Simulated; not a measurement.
# Timings for C2H5BO2: HF and r²SCAN

C2H5BO2 (SMILES OB1CCO1) has 10 atoms, and is taken here as neutral and with spin multiplicity 1. A run at the r²SCAN-D4/def2-SVP level (95 basis functions) took 1.8 s, on 2 threads of an Arm Neoverse V1.

Neighbour distances include: C–O 1.43 Å, B–O 1.33 to 1.39 Å, C–C 1.54 Å, B–C 1.59 Å. Single points, run with an electronic-structure code. Each one ran with 2 threads of an Arm Neoverse V1.

| Method | Basis | Energy (hartree) | HOMO–LUMO gap (eV) | Wall time | Notes |
| --- | --- | --- | --- | --- | --- |
| r²SCAN-D4 | def2-SVP (95 functions) | −254.26517 | 7.98 | 1.8 s | no search from other starts |
| HF | STO-3G (30 functions) | −249.87276 | – | 0.18 s |  |

No ratio is drawn from the two times, since the runs differ in settings.

The r²SCAN-D4/def2-SVP run was launched with `dft run input.yaml --threads 2 --pin off --max-ram 5220MiB --events-out events.jsonl --progress --plain --runs-dir runs`.

Times are wall-clock times, each measured once on a host shared with other jobs, which makes it rough. The program was a development build of December 2026, and later builds may differ in speed. Unless noted, its times include a search for a lower state from other starts. Results belong to these settings; their convergence is not shown here.
